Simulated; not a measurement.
# Cu3Br4: results and run times by method

Cu3Br4 has 7 atoms, and is taken here with a charge of −1 and with spin multiplicity 1. A run at the MP2/def2-SVPD level (266 basis functions) finished in 27 s, on 4 threads of an Arm Neoverse V1, building on an earlier run. Every run below took under a minute.

Neighbour distances: Cu–Br 2.42 to 2.66 Å, Cu–Cu 2.51 Å. Single points, run with an electronic-structure code. Settings: no search from other starts; started from an earlier run. Each one ran with 4 threads of an Arm Neoverse V1.
- PBE-D4 (def2-SVP, 221 functions; also forces): 7.5 s; energy −15214.39601 hartree, HOMO–LUMO gap 2.75 eV
- B97M-V (def2-SVP, 221 functions): 30 s; energy −15213.83193 hartree, HOMO–LUMO gap 3.15 eV
- r²SCAN-D4 (def2-SVP, 221 functions): 14 s; energy −15216.63215 hartree, HOMO–LUMO gap 3.28 eV
- PBE0-D4 (def2-SVP, 221 functions): 18 s; energy −15214.77612 hartree, HOMO–LUMO gap 5.20 eV
- r²SCANh-D4 (def2-SVP, 221 functions): 20 s; energy −15216.56996 hartree, HOMO–LUMO gap 4.23 eV
- MP2 (def2-SVPD, 266 functions; 63 frozen orbitals): 27 s; energy −15206.91970 hartree, correlation energy −1.94493 hartree

No ratio to PBE-D4/def2-SVP is drawn for the higher levels, since the runs differ in settings.

The MP2/def2-SVPD run was launched with `dft run in.yaml --threads 4 --pin off --events-out ev --progress --plain --max-ram 4787MiB`.

Times are wall-clock times, each measured once on a shared host, where other jobs can slow it. The times of the program are those of a development build of December 2026. Results belong to these settings; their convergence is not shown here.
